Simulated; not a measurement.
# How long does HSE06 take for Hf15BiHO32?

The system is a supercell of composition Hf15BiHO32. A run at the HSE06 level (49 atoms, 1×1×1 shifted k mesh) took 34 s, on one NVIDIA H100 GPU and 4 threads of an AMD EPYC 7R13 (Zen 3). Every run below took under a minute.

Cell: 49 atoms, edges of 10.192, 10.353 and 5.271 Å, angles of 90°, 99.6° and 90°, 11.19 Å³ per atom. Single points with forces, populations and analysis of states, computed with an electronic-structure code. Settings: a 1×1×1 shifted k mesh; no spin polarisation; symmetry off. Each one ran with one NVIDIA H100 GPU and 4 threads of an AMD EPYC 7R13 (Zen 3).

| Method | Basis | Gap (eV) | Largest force (eV/Å) | Wall time |
| --- | --- | --- | --- | --- |
| r²SCAN | PAW, 500 eV | 3.78 | 0.725 | 8.0 s |
| HSE06 | PAW, 420 eV | 4.69 | 0.867 | 34 s |

No cost ratio is given, since the runs differ in settings. At one k point in this cell, the results of HSE06 may be off. The forces show that the atoms are well away from equilibrium.

The HSE06 run was launched with `dft run in.yaml --threads 4 --pin off --max-ram 42750MiB --runs-dir r --events-out ev --progress --plain --backend cuda --devices 0, --max-vram 37GiB`.

Times are wall-clock times, each measured once on a host shared with other jobs, which makes it rough. Other jobs may have used the GPU too. The times of the program are those of a development build of December 2026. Gaps lie between the cell's highest filled and lowest empty level on the k mesh. The 1×1×1 mesh is coarse, and a denser one would cost more. The results hold for the settings shown, and need not be converged.
